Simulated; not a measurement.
# What PBE and full CI cost for BeH

BeH has 2 atoms, and is taken here with a charge of +1 and with spin multiplicity 1. A run at the full CI/cc-pVQZ level (85 basis functions) finished in 3.3 s, on 1 thread of an Intel Xeon at 2.8 GHz. Every run below took under ten seconds.

Neighbour distances: Be–H 1.33 Å. The geometry need not be a minimum. Single points, run with an electronic-structure code.

| Method | Basis | Energy (hartree) | Correlation energy (hartree) | HOMO–LUMO gap (eV) | Wall time | Hardware | Notes |
| --- | --- | --- | --- | --- | --- | --- | --- |
| LDA | cc-pVQZ (85 functions) | −14.71485 | – | – | 0.27 s | 1 thread, Intel Xeon at 2.8 GHz |  |
| PBE | cc-pVQZ (85 functions) | −14.90796 | – | 4.29 | 0.33 s | 1 thread, Intel Xeon at 2.8 GHz |  |
| r²SCAN | cc-pVQZ (85 functions) | −14.93522 | – | – | 0.57 s | 1 thread, Intel Xeon at 2.8 GHz |  |
| HF | pcseg-2 (29 functions) | −14.85138 | – | 12.49 | 0.12 s | 1 thread, AMD EPYC 7B13 (Zen 3) |  |
| B3LYP | cc-pVQZ (85 functions) | −14.95555 | – | – | 0.42 s | 1 thread, Intel Xeon at 2.8 GHz |  |
| PBE0 | cc-pVQZ (85 functions) | −14.91645 | – | 6.52 | 0.33 s | 1 thread, Intel Xeon at 2.8 GHz |  |
| ωB97M-V | cc-pVQZ (85 functions) | −14.94013 | – | 10.51 | 1.1 s | 1 thread, Intel Xeon at 2.8 GHz |  |
| PBE-QIDH | cc-pVQZ (85 functions) | −14.91445 | – | – | 0.69 s | 1 thread, Intel Xeon at 2.8 GHz | 1 frozen orbital |
| MP2 | 6-31G (11 functions) | −14.86196 | −0.01598 | – | 0.09 s | 1 thread, AMD EPYC 7B13 (Zen 3) | 1 frozen orbital; unrestricted |
| RPA@PBE | cc-pVQZ (85 functions) | −14.93206 | −0.08131 | – | 0.78 s | 1 thread, Intel Xeon at 2.8 GHz | 1 frozen orbital |
| CCSD(T) | cc-pVQZ (85 functions) | −14.89358 | −0.03970 | – | 0.72 s | 1 thread, Intel Xeon at 2.8 GHz | 1 frozen orbital |
| BCCD(T) | cc-pVQZ (85 functions) | −14.89358 | −0.03970 | – | 1.1 s | 1 thread, Intel Xeon at 2.8 GHz | 1 frozen orbital |
| CCSDTQ | STO-3G (6 functions) | −14.68554 | −0.02078 | – | 0.21 s | 1 thread, Intel Xeon at 2.8 GHz | no frozen orbitals |
| full CI | cc-pVQZ (85 functions) | −14.89358 | – | – | 3.3 s | 1 thread, Intel Xeon at 2.8 GHz | 1 frozen orbital |

At the same numerical settings on the same kind of machine, BCCD(T)/cc-pVQZ took about as long as ωB97M-V/cc-pVQZ, and full CI/cc-pVQZ about 2.9 times as long. No ratio to ωB97M-V/cc-pVQZ is drawn for the other higher levels, because of different hardware or settings or a very short run.

The full CI/cc-pVQZ run was launched with `dft run in.yaml --threads 1 --pin off --events-out ev --progress --plain --max-ram 2393MiB`.

Times are wall-clock times, each measured once on a shared host, where other jobs can slow it. The times of the program are those of a development build of December 2026. Unless noted, its times include a search for a lower state from other starts. The results hold for the settings shown, and need not be converged.
